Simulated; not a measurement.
# C4H9BS2 at 2 levels of theory: results, times and hardware

C4H9BS2 (SMILES [BH2-]1C2CC[S+]1SC2) has 16 atoms, and is taken here as neutral and with spin multiplicity 1. A run at the r²SCAN-D4/def2-SVP level (151 basis functions) took 2.3 s, on 4 threads of an Arm Neoverse V2. Every run below took under ten seconds.

Neighbour distances include: S–S 2.06 Å, C–S 1.83 to 1.84 Å, B–S 1.97 Å, C–C 1.52 to 1.54 Å. Single points, computed with an electronic-structure code. Each run used 4 threads of an Arm Neoverse V2.

| Method | Basis | Energy (hartree) | Wall time | Notes |
| --- | --- | --- | --- | --- |
| r²SCAN-D4 | def2-SVP (151 functions) | −978.52990 | 2.3 s | no search from other starts |
| HF | STO-3G (52 functions) | −965.65221 | 0.20 s |  |

No ratio is drawn from the two times, since the runs differ in settings.

The r²SCAN-D4/def2-SVP run was launched with `dft run input.yaml --threads 4 --pin off --max-ram 7830MiB --events-out events.jsonl --progress --plain --runs-dir runs`.

Times are wall-clock times, each measured once on a shared host, where other jobs can slow it. The times of the program are those of a development build of December 2026. Unless noted, its times include a search for a lower state from other starts. Results belong to these settings; their convergence is not shown here.
